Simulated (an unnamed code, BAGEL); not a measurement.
# What HF and PBE0 cost for C2H3Cl2

C2H3Cl2 (SMILES C[C](Cl)Cl) has 7 atoms, and is taken here as neutral and with spin multiplicity 4, which need not be its ground state. A run at the PBE0/def2-TZVPD level (193 basis functions) took 19 s in the unnamed code, on 2 threads of an Intel Xeon Platinum 8375C (Ice Lake). Every run below took under a minute.

Neighbour distances: C–Cl 1.74 Å, C–C 1.49 Å, C–H 1.09 to 1.10 Å. Single point, run with the unnamed code. Settings: def2-TZVPD (193 functions); unrestricted. PBE0 took 19 s on 2 threads of an Intel Xeon Platinum 8375C (Ice Lake). Result: energy −997.78826 hartree.

Another geometry was used too. Neighbour distances: C–Cl 1.71 Å, C–C 1.48 Å, C–H 1.09 to 1.10 Å. Single point, computed with BAGEL 1.2.2. Settings: def2-SVP (79 functions); restricted open-shell; density fitting with qzvpp-jkfit. HF took 10 s on 1 thread of an Arm Neoverse V1. Result: energy −995.77197 hartree, dipole 1.29 D.

The PBE0/def2-TZVPD run was launched with `dft run input.yaml --threads 2 --pin off --max-ram 4350MiB --events-out events.jsonl --progress --plain --runs-dir runs`.

Each time is the wall time of a single run on a host shared with other jobs, which makes it rough. The unnamed code was a development build of December 2026, and later builds may differ in speed. Unless noted, its times include a search for a lower state from other starts. The results hold for the settings shown, and need not be converged.
